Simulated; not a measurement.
# What r²SCAN and CCSD(T) cost for C4H7NOSi

C4H7NOSi (SMILES Nc1occc1[SiH3]) has 14 atoms, and is taken here as neutral and with spin multiplicity 1. A run at the CCSD(T)/def2-SVP level (137 basis functions) took 72 s, on 2 threads of an AMD EPYC (Zen 3).

Neighbour distances include: Si–C 1.85 Å, C–O 1.35 to 1.38 Å, C–N 1.37 Å, C–C 1.36 to 1.45 Å. Single points, run with an electronic-structure code. Hardware for each run: 2 threads of an AMD EPYC (Zen 3).
- MP2 (def2-TZVPP, 326 functions; 11 frozen orbitals): 31 s; energy −575.08429 hartree, correlation energy −1.19806 hartree
- CCSD(T) (def2-SVP, 137 functions; 11 frozen orbitals): 72 s; energy −574.51831 hartree, correlation energy −1.05898 hartree

No ratio is drawn from the two times, since the runs differ in settings.

Another geometry was used too. Neighbour distances include: Si–C 1.86 Å, C–O 1.35 to 1.36 Å, C–N 1.38 Å, C–C 1.35 to 1.43 Å. Single point, run with an electronic-structure code. Settings: def2-SVP (137 functions); no search from other starts. r²SCAN-D4 took 5.7 s on 2 threads of an AMD EPYC (Zen 3). Result: energy −575.59559 hartree, HOMO–LUMO gap 4.73 eV.

The CCSD(T)/def2-SVP run was launched with `dft run input.yaml --threads 2 --pin off --max-ram 5220MiB --events-out events.jsonl --progress --plain --runs-dir runs`.

Times are wall-clock times, each measured once on a shared host, where other jobs can slow it. The program was a development build of December 2026, and later builds may differ in speed. Unless noted, its times include a search for a lower state from other starts. The results hold for the settings shown, and need not be converged.
